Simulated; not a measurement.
# How long does CCSD(T) take for C4H2ClF3N2?

C4H2ClF3N2 (SMILES FC(F)(F)c1[nH]cnc1Cl) has 12 atoms, and is taken here as neutral and with spin multiplicity 1. A run at the CCSD(T)/def2-SVP level (154 basis functions) finished in 3.1 min, on 2 threads of an Intel Xeon at 2.5 GHz (Skylake/Cascade Lake).

Neighbour distances include: C–Cl 1.72 Å, C–F 1.35 to 1.37 Å, C–N 1.33 to 1.38 Å, C–C 1.39 to 1.49 Å. Single points, computed with an electronic-structure code. Hardware for each run: 2 threads of an Intel Xeon at 2.5 GHz (Skylake/Cascade Lake).

| Method | Basis | Energy (hartree) | Correlation energy (hartree) | Wall time | Notes |
| --- | --- | --- | --- | --- | --- |
| MP2 | def2-TZVPP (349 functions) | −1021.53737 | −1.95538 | 57 s | 14 frozen orbitals |
| CCSD(T) | def2-SVP (154 functions) | −1020.36116 | −1.60700 | 3.1 min | 14 frozen orbitals |

No ratio is drawn from the two times, since the runs differ in settings.

Another geometry was used too. Neighbour distances include: C–Cl 1.69 Å, C–F 1.34 to 1.35 Å, C–N 1.31 to 1.37 Å, C–C 1.38 to 1.49 Å. Single point, run with an electronic-structure code. Settings: def2-SVP (154 functions); no search from other starts. r²SCAN-D4 took 7.8 s on 2 threads of an Intel Xeon at 2.5 GHz (Skylake/Cascade Lake). Result: energy −1022.00755 hartree, HOMO–LUMO gap 5.12 eV.

The CCSD(T)/def2-SVP run was launched with `dft run input.yaml --threads 2 --pin off --max-ram 5220MiB --events-out events.jsonl --progress --plain --runs-dir runs`.

Times are wall-clock times, each measured once on a shared host, where other jobs can slow it. The program was a development build of December 2026, and later builds may differ in speed. Unless noted, its times include a search for a lower state from other starts. Results belong to these settings; their convergence is not shown here.
